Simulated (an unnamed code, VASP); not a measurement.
# BeH2: results and run times by method

The system is a crystal of composition BeH2. A run at the HSE06 level (6 atoms, 6×6×6 k mesh) needed 2.1 min in the unnamed code, on 4 threads of an Intel Xeon Platinum 8259CL (Cascade Lake).

Cell: 6 atoms, space group I-42d, edges of 4.169 Å, angles of 122°, 122° and 86.5°, 8.26 Å³ per atom. Single points, run with the unnamed code. Settings: no spin polarisation. Each one ran with 4 threads of an Intel Xeon Platinum 8259CL (Cascade Lake).
- PBE (plane waves to 420 eV with PAW; 8×8×8 mesh; also forces, stress, bands on a path, DOS, Bader charges, populations and fields on a grid): 26 s; gap 4.75 eV, pressure 0.0 GPa, largest force 0.001 eV/Å
- r²SCAN (plane waves to 500 eV with PAW; 8×8×8 mesh; started from an earlier run; also analysis of states): 2.5 s; gap 5.18 eV
- HSE06 (plane waves to 420 eV with PAW; 6×6×6 mesh; also forces, stress, bands on a path, DOS, populations and fields on a grid): 2.1 min; gap 5.97 eV, pressure −0.7 GPa, largest force 0.035 eV/Å

No ratio to PBE is drawn for r²SCAN or HSE06, since the runs differ in settings.

The cell is the same as above. Single points with forces and stress, computed with VASP 6.6.1. Settings: no spin polarisation.
- PBE (plane waves to 600 eV with PAW (Be, H); 8×8×8 mesh; also fields on a grid): gap 4.75 eV, pressure 0.1 GPa, largest force 0.008 eV/Å
- r²SCAN (plane waves to 520 eV with PAW (Be, H); 8×8×8 mesh): gap 5.18 eV, pressure −0.7 GPa, largest force 0.017 eV/Å
- HSE06 (plane waves to 520 eV with PAW (Be, H); 6×6×6 mesh): gap 5.96 eV, pressure −0.8 GPa, largest force 0.029 eV/Å

The HSE06 (unnamed code) run was launched with `dft run input.yaml --threads 4 --pin off --max-ram 8192MiB --backend cpu --events-out ev --progress --plain --runs-dir out`.

Times are wall-clock times, each measured once on a host shared with other jobs, which makes it rough. The unnamed code was a development build of December 2026, and later builds may differ in speed. Gaps are read on the k mesh, which can miss the band edges. The results hold for the settings shown, and need not be converged.
